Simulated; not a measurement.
# The cost of calculations on Sr2TiRuO6

The system is a crystal of composition Sr2TiRuO6. A relaxation of cell and atoms at the r²SCAN level (10 atoms, 10×10×6 k mesh) took 4.5 min, on 2 threads of an Arm Neoverse V1.

Starting cell: 10 atoms, space group P4/mmm, edges of 3.924, 3.924 and 7.947 Å, angles of 90°, 12.23 Å³ per atom. Relaxations of cell and atoms, computed with an electronic-structure code. Settings: a 10×10×6 k mesh; no spin polarisation. Hardware for each run: 2 threads of an Arm Neoverse V1.
- PBE-D3(BJ) (plane waves to 420 eV with PAW): 2.5 min; relaxed volume 12.00 Å³/atom, no gap
- PBEsol (plane waves to 420 eV with PAW): 2.8 min; relaxed volume 11.78 Å³/atom, no gap
- r²SCAN (plane waves to 500 eV with PAW): 4.5 min; relaxed volume 11.96 Å³/atom, no gap

No ratio to PBE-D3(BJ) is drawn for r²SCAN, since the runs differ in settings.

The r²SCAN run was launched with `dft run input.yaml --threads 2 --pin off --max-ram 5120MiB --backend cpu --events-out ev --progress --plain --runs-dir out`.

Times are wall-clock times, each measured once on a host shared with other jobs, which makes it rough. The times of the program are those of a development build of December 2026. Results belong to these settings; their convergence is not shown here.
